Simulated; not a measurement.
# CH4Si2: results and run times by method

CH4Si2 has 7 atoms, and is taken here with a charge of −1 and with spin multiplicity 2. A run at the r²SCAN-D4/def2-SVPD level (100 basis functions) needed 2.9 s, on 2 threads of an Arm Neoverse V2.

Neighbour distances: Si–Si 2.36 Å, Si–C 1.81 to 1.82 Å, Si–H 1.46 Å, C–H 1.08 Å. No bond of normal length joins CH2Si2, H and H, which come within 2.00 Å. Single points, computed with an electronic-structure code. Settings: unrestricted. Each one ran with 2 threads of an Arm Neoverse V2.
- r²SCAN-D4 (def2-SVPD, 100 functions; no search from other starts): 2.9 s; energy −619.06906 hartree
- HF (STO-3G, 27 functions): 0.28 s; energy −610.43677 hartree

No cost ratio is given, since the runs differ in settings. ⟨S²⟩ of the unrestricted determinant reaches 1.47, against 0.75 for a pure spin state.

The r²SCAN-D4/def2-SVPD run was launched with `dft run input.yaml --threads 2 --pin off --max-ram 4350MiB --events-out events.jsonl --progress --plain --runs-dir runs`.

Times are wall-clock times, each measured once on a shared host, where other jobs can slow it. The program was a development build of December 2026, and later builds may differ in speed. Unless noted, its times include a search for a lower state from other starts. Results belong to these settings; their convergence is not shown here.
